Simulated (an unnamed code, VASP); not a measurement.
# LaIn2P2: results and run times by method

The system is a crystal of composition LaIn2P2. A run at the r²SCAN level (10 atoms, 10×10×2 k mesh) finished in 2.4 min in the unnamed code, on 1 thread of an Intel Xeon Platinum 8488C (Sapphire Rapids), building on an earlier run.

Cell: 10 atoms, space group P6_3/mmc, edges of 4.059, 4.059 and 17.656 Å, angles of 90°, 90° and 60°, 25.19 Å³ per atom. Single point with forces, stress, bands on a path, DOS, Bader charges, populations and fields on a grid, run with the unnamed code. Settings: plane waves to 500 eV with PAW; a 10×10×2 k mesh; no spin polarisation; started from an earlier run. r²SCAN took 2.4 min on 1 thread of an Intel Xeon Platinum 8488C (Sapphire Rapids). Result: no gap, pressure 1.8 GPa, largest force 0.288 eV/Å.

Another cell: 10 atoms, space group P6_3/mmc, edges of 4.083, 4.083 and 17.763 Å, angles of 90°, 90° and 60°, 25.65 Å³ per atom. Single point with forces and stress, computed with VASP 6.6.1. Settings: plane waves to 500 eV with PAW (In_d, La, P); a 10×10×2 k mesh; no spin polarisation; PBEsol. Result: no gap, pressure −1.4 GPa, largest force 0.354 eV/Å.

The r²SCAN run was launched with `dft run input.yaml --threads 1 --pin off --max-ram 2560MiB --backend cpu --events-out ev --progress --plain --runs-dir out`.

Times are wall-clock times, each measured once on a host shared with other jobs, which makes it rough. The times of the unnamed code are those of a development build of December 2026. The results hold for the settings shown, and need not be converged.
